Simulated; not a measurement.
# C5H6BrCl at 3 levels of theory: results, times and hardware

C5H6BrCl (SMILES ClC1CC=CC1Br) has 13 atoms, and is taken here as neutral and with spin multiplicity 1. A run at the CCSD(T)/def2-SVP level (150 basis functions) finished in 13 s, on 4 threads of an Intel Xeon 6975P-C (Granite Rapids). Every run below took under a minute.

Neighbour distances: C–Br 2.01 Å, C–Cl 1.82 Å, C–C 1.34 to 1.53 Å, C–H 1.09 to 1.11 Å. Single points, computed with an electronic-structure code. Each one ran with 4 threads of an Intel Xeon 6975P-C (Granite Rapids).

| Method | Basis | Energy (hartree) | Correlation energy (hartree) | Wall time | Notes |
| --- | --- | --- | --- | --- | --- |
| MP2 | def2-TZVPP (329 functions) | −3226.09812 | −1.28584 | 7.2 s | 19 frozen orbitals |
| CCSD(T) | def2-SVP (150 functions) | −3225.25787 | −1.13173 | 13 s | 19 frozen orbitals |

No ratio is drawn from the two times, since the runs differ in settings.

Another geometry was used too. Neighbour distances: C–Br 1.99 Å, C–Cl 1.79 Å, C–C 1.33 to 1.53 Å, C–H 1.07 to 1.09 Å. Single point, run with an electronic-structure code. Settings: def2-SVP (150 functions); no search from other starts. r²SCAN-D4 took 1.7 s on 4 threads of an Intel Xeon 6975P-C (Granite Rapids). Result: energy −3227.73458 hartree.

The CCSD(T)/def2-SVP run was launched with `dft run input.yaml --threads 4 --pin off --max-ram 7830MiB --events-out events.jsonl --progress --plain --runs-dir runs`.

Each time is the wall time of a single run on a host shared with other jobs, which makes it rough. The times of the program are those of a development build of December 2026. Unless noted, its times include a search for a lower state from other starts. The results hold for the settings shown, and need not be converged.
